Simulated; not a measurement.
# What HF and r²SCAN cost for GaSiPH2F2

GaSiPH2F2 (SMILES F[SiH2][P-][Ga+][F]) has 7 atoms, and is taken here as neutral and with spin multiplicity 1. A run at the r²SCAN-D4/def2-SVP level (106 basis functions) finished in 1.3 s, on 2 threads of an Intel Xeon 6975P-C (Granite Rapids). Every run below took under ten seconds.

Neighbour distances include: Ga–P 2.32 Å, Ga–F 1.78 Å, Si–P 2.22 Å, Si–F 1.69 Å. Single points, run with an electronic-structure code. Hardware for each run: 2 threads of an Intel Xeon 6975P-C (Granite Rapids).
- r²SCAN-D4 (def2-SVP, 106 functions; no search from other starts): 1.3 s; energy −2755.93231 hartree, HOMO–LUMO gap 2.14 eV
- HF (STO-3G, 48 functions): 0.26 s; energy −2720.61217 hartree

No cost ratio is given, since the runs differ in settings.

The r²SCAN-D4/def2-SVP run was launched with `dft run input.yaml --threads 2 --pin off --max-ram 4350MiB --events-out events.jsonl --progress --plain --runs-dir runs`.

Each time is the wall time of a single run on a host shared with other jobs, which makes it rough. The program was a development build of December 2026, and later builds may differ in speed. Unless noted, its times include a search for a lower state from other starts. The results hold for the settings shown, and need not be converged.
